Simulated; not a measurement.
# Timings for Sn2H4: PBE, CCSD(T) and more

Sn2H4 has 6 atoms, and is taken here with a charge of +1 and with spin multiplicity 2. A run at the CCSD(T)/def2-TZVPP level (156 basis functions) took 1.8 min, on 4 threads of an Arm Neoverse V2, building on an earlier run. Every run below took under five minutes.

Neighbour distances: Sn–Sn 2.73 Å, Sn–H 1.70 Å. Single points, computed with an electronic-structure code. Settings: unrestricted; no search from other starts; core potential; started from an earlier run. Each run used 4 threads of an Arm Neoverse V2.

| Method | Basis | Energy (hartree) | Correlation energy (hartree) | Wall time | Notes |
| --- | --- | --- | --- | --- | --- |
| LDA | def2-TZVP (124 functions) | −429.96522 | – | 0.70 s |  |
| PBE-D4 | def2-TZVP (124 functions) | −430.67493 | – | 1.3 s |  |
| r²SCAN-D4 | def2-TZVP (124 functions) | −430.84351 | – | 3.5 s | also forces |
| HF | def2-TZVP (124 functions) | −428.74389 | – | 0.90 s |  |
| LC-ωPBE | def2-TZVP (124 functions) | −430.74663 | – | 1.8 s |  |
| r²SCAN0-D4 | def2-TZVP (124 functions) | −430.78717 | – | 3.6 s |  |
| ωB97M-V | def2-TZVP (124 functions) | −430.56695 | – | 6.0 s |  |
| MP2 | def2-TZVP (124 functions) | −429.34454 | −0.60064 | 1.3 s | 8 frozen orbitals |
| RPA@PBE | def2-TZVP (124 functions) | −429.60230 | −0.90296 | 2.7 s | 8 frozen orbitals |
| CCSD(T) | def2-TZVPP (156 functions) | −429.39066 | −0.64586 | 1.8 min | 8 frozen orbitals |

No ratio to PBE-D4/def2-TZVP is drawn for the higher levels, because of different settings or a start from an earlier run.

The CCSD(T)/def2-TZVPP run was launched with `dft run in.yaml --threads 4 --pin off --events-out ev --progress --plain --max-ram 3916MiB`.

Times are wall-clock times, each measured once on a host shared with other jobs, which makes it rough. The program was a development build of December 2026, and later builds may differ in speed. The results hold for the settings shown, and need not be converged.
